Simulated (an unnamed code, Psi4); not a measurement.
# What PBE and CCSD(T) cost for CH2BNS

CH2BNS has 6 atoms, and is taken here with a charge of −1 and with spin multiplicity 2. A run at the CCSD(T)/def2-TZVPD level (175 basis functions) finished in 5.3 min in the unnamed code, on 4 threads of an Arm Neoverse V2, building on an earlier run.

Neighbour distances: C–S 1.57 Å, C–N 1.19 Å, B–N 1.40 Å, B–H 1.19 Å. Single points, run with the unnamed code. Settings: def2-TZVPD (175 functions); unrestricted; no search from other starts; started from an earlier run. Hardware for each run: 4 threads of an Arm Neoverse V2.

| Method | Energy (hartree) | Correlation energy (hartree) | Wall time | Notes |
| --- | --- | --- | --- | --- |
| PBE-D4 | −516.88230 | – | 2.2 s |  |
| r²SCAN-D4 | −517.10599 | – | 4.7 s |  |
| PBE0-D4 | −516.91371 | – | 2.9 s |  |
| CCSD(T) | −516.44742 | −0.68254 | 5.3 min | 8 frozen orbitals |

No ratio to PBE-D4 is drawn for r²SCAN-D4, PBE0-D4 or CCSD(T), because of different settings or a start from an earlier run. The highest filled level lies above zero in at least one run, where the extra charge is then held only by the finite basis.

Another geometry was used too. Neighbour distances: C–S 1.55 Å, C–N 1.19 Å, B–N 1.38 Å, B–H 1.17 Å. Single points, computed with Psi4 1.11. Settings: 6-311+G** (108 functions); unrestricted. Each one ran with 1 thread of an Intel Xeon 6975P-C (Granite Rapids).

| Method | Energy (hartree) | Notes |
| --- | --- | --- |
| ωB97M-V | −517.09871 |  |
| B2PLYP | −516.91080 | 8 frozen orbitals |

The highest filled level lies above zero in at least one run, where the extra charge is then held only by the finite basis.

The CCSD(T)/def2-TZVPD run was launched with `dft run in.yaml --threads 4 --pin off --events-out ev --progress --plain --max-ram 3916MiB`.

Each time is the wall time of a single run on a shared host, where other jobs can slow it. The unnamed code was a development build of December 2026, and later builds may differ in speed. Results belong to these settings; their convergence is not shown here.
